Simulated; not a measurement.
# How long does CCSD(T) take for C2H17NSi4Zn?

C2H17NSi4Zn has 25 atoms, and is taken here as neutral and with spin multiplicity 1. A run at the CCSD(T)/def2-TZVPP level (563 basis functions) took 44 s, on one NVIDIA H100 GPU and 11 threads of an AMD EPYC 7R13 (Zen 3).

Neighbour distances include: Zn–N 2.06 Å, Zn–C 1.95 to 2.22 Å, Si–Si 2.34 to 2.35 Å, Si–N 1.74 Å. The geometry comes from a search for a transition state. Single points, run with an electronic-structure code.

| Method | Basis | Energy (hartree) | Correlation energy (hartree) | HOMO–LUMO gap (eV) | Wall time | Hardware | Notes |
| --- | --- | --- | --- | --- | --- | --- | --- |
| LDA | def2-TZVPP (563 functions) | −3069.78648 | – | – | 3.8 s | 1 × NVIDIA H100 + 11 threads, AMD EPYC 7R13 (Zen 3) |  |
| PBE-D4 | def2-TZVPP (563 functions) | −3077.57439 | – | – | 4.0 s | 1 × NVIDIA H100 + 11 threads, AMD EPYC 7R13 (Zen 3) |  |
| B97M-V | def2-TZVPP (563 functions) | −3077.96199 | – | – | 6.0 s | 1 × NVIDIA H100 + 11 threads, AMD EPYC 7R13 (Zen 3) |  |
| r²SCAN-D4 | def2-TZVPP (563 functions) | −3078.42357 | – | – | 4.1 s | 1 × NVIDIA H100 + 11 threads, AMD EPYC 7R13 (Zen 3) |  |
| HF | STO-3G (86 functions) | −3037.99229 | – | – | 1.5 s | 11 threads, AMD EPYC 7R13 (Zen 3) |  |
| B3LYP-D4 | def2-TZVPP (563 functions) | −3078.80740 | – | – | 5.0 s | 1 × NVIDIA H100 + 11 threads, AMD EPYC 7R13 (Zen 3) |  |
| PBE0-D4 | def2-TZVPP (563 functions) | −3077.73061 | – | 5.75 | 5.0 s | 1 × NVIDIA H100 + 11 threads, AMD EPYC 7R13 (Zen 3) |  |
| ωB97M-V | def2-TZVPP (563 functions) | −3078.32254 | – | – | 5.5 s | 1 × NVIDIA H100 + 11 threads, AMD EPYC 7R13 (Zen 3) |  |
| PBE-QIDH | def2-TZVPP (563 functions) | −3077.10184 | – | – | 6.0 s | 1 × NVIDIA H100 + 11 threads, AMD EPYC 7R13 (Zen 3) | 32 frozen orbitals |
| MP2 | def2-QZVPP (1061 functions) | −3075.48037 | −1.75315 | – | 11 s | 1 × NVIDIA H100 + 11 threads, AMD EPYC 7R13 (Zen 3) | 32 frozen orbitals |
| RPA@PBE | def2-TZVPP (563 functions) | −3076.19269 | −2.69202 | – | 6.5 s | 1 × NVIDIA H100 + 11 threads, AMD EPYC 7R13 (Zen 3) | 32 frozen orbitals |
| CCSD(T) | def2-TZVPP (563 functions) | −3075.41304 | −1.76969 | – | 44 s | 1 × NVIDIA H100 + 11 threads, AMD EPYC 7R13 (Zen 3) | 32 frozen orbitals |

No ratio to PBE-D4/def2-TZVPP is drawn for the higher levels, because of different settings or a GPU on a shared host.

The CCSD(T)/def2-TZVPP run was launched with `dft run in.yaml --threads 11 --pin off --events-out ev --progress --plain --max-ram 174080MiB --backend cuda --devices 0, --max-vram 75GiB`.

Times are wall-clock times, each measured once on a host shared with other jobs, which makes it rough. The program was a development build of December 2026, and later builds may differ in speed. Unless noted, its times include a search for a lower state from other starts. Results belong to these settings; their convergence is not shown here.
